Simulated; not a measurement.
# The cost of calculations on Al3Sb3

Al3Sb3 has 6 atoms, and is taken here as neutral and with spin multiplicity 1. A run at the PBE0-D4/def2-TZVP level (261 basis functions) took 15 s, on 4 threads of an Arm Neoverse N1.

Neighbour distances: Al–Sb 2.52 to 2.60 Å, Al–Al 2.88 to 2.91 Å. Single points, run with an electronic-structure code. Settings: def2-TZVP (261 functions); no search from other starts; core potential. Each one ran with 4 threads of an Arm Neoverse N1.

| Method | Energy (hartree) | HOMO–LUMO gap (eV) | Wall time | Notes |
| --- | --- | --- | --- | --- |
| PBE-D4 | −1447.82060 | 0.49 | 6.5 s | started from an earlier run |
| r²SCAN-D4 | −1448.41620 | 0.63 | 16 s | started from an earlier run |
| PBE0-D4 | −1447.90429 | 1.74 | 15 s |  |

No ratio to PBE-D4 is drawn for r²SCAN-D4 or PBE0-D4, because of different settings or a start from an earlier run.

The PBE0-D4 run was launched with `dft run in.yaml --threads 4 --pin off --events-out ev --progress --plain --max-ram 4787MiB`.

Each time is the wall time of a single run on a host shared with other jobs, which makes it rough. The program was a development build of December 2026, and later builds may differ in speed. The results hold for the settings shown, and need not be converged.
